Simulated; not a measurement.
# How long does r²SCAN take for Cd3Se2S?

The system is a crystal of composition Cd3Se2S. A run at the r²SCAN level (6 atoms, 8×8×8 k mesh) took 4.0 min, on 1 thread of an Intel Xeon at 2.5 GHz (Skylake/Cascade Lake). Every run below took under ten minutes.

Cell: 6 atoms, space group Imm2, edges of 7.480 Å, angles of 146.4°, 59.9° and 131.9°, 28.44 Å³ per atom. Single points with forces and stress, run with an electronic-structure code. Settings: an 8×8×8 k mesh; no spin polarisation. Each run used 1 thread of an Intel Xeon at 2.5 GHz (Skylake/Cascade Lake).

| Method | Basis | Gap (eV) | Pressure (GPa) | Largest force (eV/Å) | Wall time | Notes |
| --- | --- | --- | --- | --- | --- | --- |
| PBE | PAW, 420 eV | 0.62 | 0.0 | 0.003 | 8.0 min | also DOS and populations |
| r²SCAN | PAW, 500 eV | 1.09 | −1.5 | 0.012 | 4.0 min |  |

No cost ratio is given, since the runs differ in settings.

The r²SCAN run was launched with `dft run input.yaml --threads 1 --pin off --max-ram 2560MiB --backend cpu --events-out ev --progress --plain --runs-dir out`.

Each time is the wall time of a single run on a shared host, where other jobs can slow it. The times of the program are those of a development build of December 2026. Gaps are read on the k mesh, which can miss the band edges. The results hold for the settings shown, and need not be converged.
